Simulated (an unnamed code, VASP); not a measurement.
# The cost of calculations on Li3LuO3

The system is a crystal of composition Li3LuO3. A relaxation of cell and atoms at the r²SCAN+rVV10 level (7 atoms, 4×8×4 k mesh) finished in 1.9 min in the unnamed code, on 4 threads of an Arm Neoverse V1.

Starting cell: 7 atoms, space group Pm, edges of 5.418, 3.103 and 5.648 Å, angles of 90°, 94.1° and 90°, 13.53 Å³ per atom. Relaxation of cell and atoms, computed with the unnamed code. Settings: plane waves to 500 eV with PAW; a 4×8×4 k mesh; no spin polarisation. r²SCAN+rVV10 took 1.9 min on 4 threads of an Arm Neoverse V1. Result: relaxed volume 13.33 Å³/atom, gap 2.67 eV.

The cell is the same as at the start above. Single point with forces, stress and fields on a grid, computed with VASP 6.6.1. Settings: plane waves to 520 eV with PAW (Li_sv, Lu, O); a 4×8×4 k mesh; no spin polarisation; PBEsol with 1 MPI rank on an Intel Xeon 6975P-C (Granite Rapids). Result: gap 2.48 eV, largest force 0.083 eV/Å.

The r²SCAN+rVV10 run was launched with `dft run input.yaml --threads 4 --pin off --max-ram 4608MiB --backend cpu --events-out ev --progress --plain --runs-dir out`.

Each time is the wall time of a single run on a host shared with other jobs, which makes it rough. The unnamed code was a development build of December 2026, and later builds may differ in speed. Gaps are read on the k mesh, which can miss the band edges. The results hold for the settings shown, and need not be converged.
